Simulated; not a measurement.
Timings for C7H10O: r²SCAN, CCSD(T) and more

C7H10O (SMILES CC(=O)CC1C2CC12) has 18 atoms, and is taken here as neutral and with spin multiplicity 1. A run at the CCSD(T)/def2-SVP level (162 basis functions) needed 90 s, on 2 threads of an Intel Xeon Platinum 8259CL (Cascade Lake). Every run below took under five minutes.

Neighbour distances: C–O 1.21 Å, C–C 1.49 to 1.53 Å, C–H 1.09 to 1.10 Å. Single points, run with an electronic-structure code. Hardware for each run: 2 threads of an Intel Xeon Platinum 8259CL (Cascade Lake).

Method   Basis                       Energy (hartree)  Correlation energy (hartree)  Wall time  Notes
MP2      def2-TZVPP (388 functions)  −347.19290        −1.39071                      29 s       8 frozen orbitals
CCSD(T)  def2-SVP (162 functions)    −346.66518        −1.24711                      90 s       8 frozen orbitals

No cost ratio is given, since the runs differ in settings.

Another geometry was used too. Neighbour distances: C–O 1.20 Å, C–C 1.49 to 1.52 Å, C–H 1.07 to 1.09 Å. Single point, run with an electronic-structure code. Settings: def2-SVP (162 functions); no search from other starts. r²SCAN-D4 took 5.4 s on 2 threads of an Intel Xeon Platinum 8259CL (Cascade Lake). Result: energy −347.44865 hartree, HOMO–LUMO gap 4.54 eV.

The CCSD(T)/def2-SVP run was launched with:
    dft run input.yaml --threads 2 --pin off --max-ram 5220MiB --events-out events.jsonl --progress --plain --runs-dir runs

Times are wall-clock times, each measured once on a host shared with other jobs, which makes it rough. The times of the program are those of a development build of December 2026. Unless noted, its times include a search for a lower state from other starts. The results hold for the settings shown, and need not be converged.
